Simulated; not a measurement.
# The cost of calculations on NaLi4

NaLi4 has 5 atoms, and is taken here with a charge of +1 and with spin multiplicity 1. A run at the CCSD(T)/def2-TZVPP level (108 basis functions) took 3.7 s, on 4 threads of an Arm Neoverse V1, building on an earlier run. Every run below took under ten seconds.

Neighbour distances: Na–Li 3.24 to 3.32 Å, Li–Li 2.78 to 3.09 Å. Single points, computed with an electronic-structure code. Each run used 4 threads of an Arm Neoverse V1.

| Method | Basis | Energy (hartree) | Correlation energy (hartree) | HOMO–LUMO gap (eV) | Wall time | Notes |
| --- | --- | --- | --- | --- | --- | --- |
| PBE | def2-TZVP (88 functions) | −191.97437 | – | 0.63 | 0.60 s | no search from other starts; started from an earlier run |
| r²SCAN | def2-TZVP (88 functions) | −192.12286 | – | 0.81 | 1.2 s | no search from other starts; started from an earlier run |
| HSE06 | 6-31++G** (94 functions) | −191.98144 | – | – | 1.1 s | no search from other starts |
| PBE0 | def2-TZVP (88 functions) | −192.00590 | – | 1.69 | 0.60 s |  |
| CCSD(T) | def2-TZVPP (108 functions) | −191.86772 | −0.38562 | – | 3.7 s | 1 frozen orbital; no search from other starts; started from an earlier run |

No ratio to PBE/def2-TZVP is drawn for the higher levels, because of different settings or a start from an earlier run.

The CCSD(T)/def2-TZVPP run was launched with `dft run in.yaml --threads 4 --pin off --events-out ev --progress --plain --max-ram 3916MiB`.

Times are wall-clock times, each measured once on a shared host, where other jobs can slow it. The times of the program are those of a development build of December 2026. Unless noted, its times include a search for a lower state from other starts. The results hold for the settings shown, and need not be converged.
